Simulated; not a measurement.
# C2H7BO3: results and run times by method

C2H7BO3 has 13 atoms, and is taken here with a charge of +1 and with spin multiplicity 2. A run at the BHLYP-D4/aug-cc-pVTZ level (437 basis functions) finished in 31 s, on 4 threads of an Intel Xeon 6975P-C (Granite Rapids).

Neighbour distances: C–O 1.41 Å, B–O 1.36 to 1.37 Å, O–H 0.96 Å, C–H 1.09 Å. Single point with forces, run with an electronic-structure code. Settings: pcseg-2 (278 functions); unrestricted. PBE-D3(BJ) took 8.5 s on 4 threads of an Intel Xeon 6975P-C (Granite Rapids). Result: energy −330.48260 hartree.

Another geometry was used too. Neighbour distances: C–O 1.55 to 1.68 Å, B–O 1.37 to 1.44 Å, O–H 1.06 Å, C–H 0.92 to 1.20 Å. The geometry need not be a minimum. Single point, computed with an electronic-structure code. Settings: aug-cc-pVTZ (437 functions); unrestricted. BHLYP-D4 took 31 s on 4 threads of an Intel Xeon 6975P-C (Granite Rapids). Result: energy −330.54799 hartree.

The BHLYP-D4/aug-cc-pVTZ run was launched with `dft run in.yaml --threads 4 --pin off --events-out ev --progress --plain --max-ram 10444MiB`.

Each time is the wall time of a single run on a host shared with other jobs, which makes it rough. The times of the program are those of a development build of December 2026. Unless noted, its times include a search for a lower state from other starts. The results hold for the settings shown, and need not be converged.
